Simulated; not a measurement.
# The cost of calculations on In2S3

In2S3 has 5 atoms, and is taken here as neutral and with spin multiplicity 5, which need not be its ground state. A run at the B3LYP-D4/def2-TZVP level (211 basis functions) needed 11 s, on 4 threads of an Intel Xeon Platinum 8259CL (Cascade Lake), building on an earlier run. Every run below took under a minute.

Neighbour distances: In–S 2.65 Å. Single points, run with an electronic-structure code. Settings: unrestricted; no search from other starts. Each run used 4 threads of an Intel Xeon Platinum 8259CL (Cascade Lake).

| Method | Basis | Energy (hartree) | Wall time | Notes |
| --- | --- | --- | --- | --- |
| PBE-D4 | def2-TZVP (211 functions) | −1574.46167 | 4.5 s | core potential; started from an earlier run |
| r²SCAN-D4 | def2-TZVP (211 functions) | −1575.01104 | 10 s | core potential; started from an earlier run |
| HF | STO-3G (81 functions) | −12545.30141 | 5.5 s |  |
| B3LYP-D4 | def2-TZVP (211 functions) | −1575.13501 | 11 s | core potential; started from an earlier run |
| LC-ωPBE | def2-TZVP (211 functions) | −1574.57817 | 17 s | core potential; started from an earlier run |
| PBE0-D4 | def2-TZVP (211 functions) | −1574.52781 | 11 s | core potential; started from an earlier run |

No ratio to PBE-D4/def2-TZVP is drawn for the higher levels, because of a start from an earlier run.

The B3LYP-D4/def2-TZVP run was launched with `dft run in.yaml --threads 4 --pin off --events-out ev --progress --plain --max-ram 4787MiB`.

Times are wall-clock times, each measured once on a host shared with other jobs, which makes it rough. The program was a development build of December 2026, and later builds may differ in speed. The results hold for the settings shown, and need not be converged.
